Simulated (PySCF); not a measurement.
The cost of calculations on C3H4ClFO

C3H4ClFO (SMILES COC(Cl)=CF) has 10 atoms, and is taken here as neutral and with spin multiplicity 1. A TDDFT calculation at the CAM-B3LYP/def2-SVPD level (165 basis functions) took 37 s in PySCF, on 1 thread of an Arm Neoverse N1.

Neighbour distances include: C–Cl 1.70 Å, C–F 1.41 Å, C–O 1.36 to 1.37 Å, C–C 1.39 Å. TDDFT calculation with polarisability and fields on a grid, run with PySCF 2.14.0 (with in-house routines). Settings: def2-SVPD (165 functions); density fitting. CAM-B3LYP (5 singlets and 2 triplets) took 37 s on 1 thread of an Arm Neoverse N1. Result: lowest singlet excitation 5.09 eV, HOMO–LUMO gap 7.99 eV.

Another geometry was used too. Neighbour distances include: C–Cl 1.73 Å, C–F 1.35 Å, C–O 1.34 to 1.41 Å, C–C 1.33 Å. Single point, run with PySCF 2.14.0 (with in-house routines). Settings: def2-TZVP (216 functions); density fitting; continuum solvent, methanol. r²SCAN took 33 s on 1 thread of an AMD EPYC. Result: energy −751.89977 hartree, HOMO–LUMO gap 5.21 eV, dipole 2.56 D.

Each time is the wall time of a single run on a shared host, where other jobs can slow it. The results hold for the settings shown, and need not be converged.
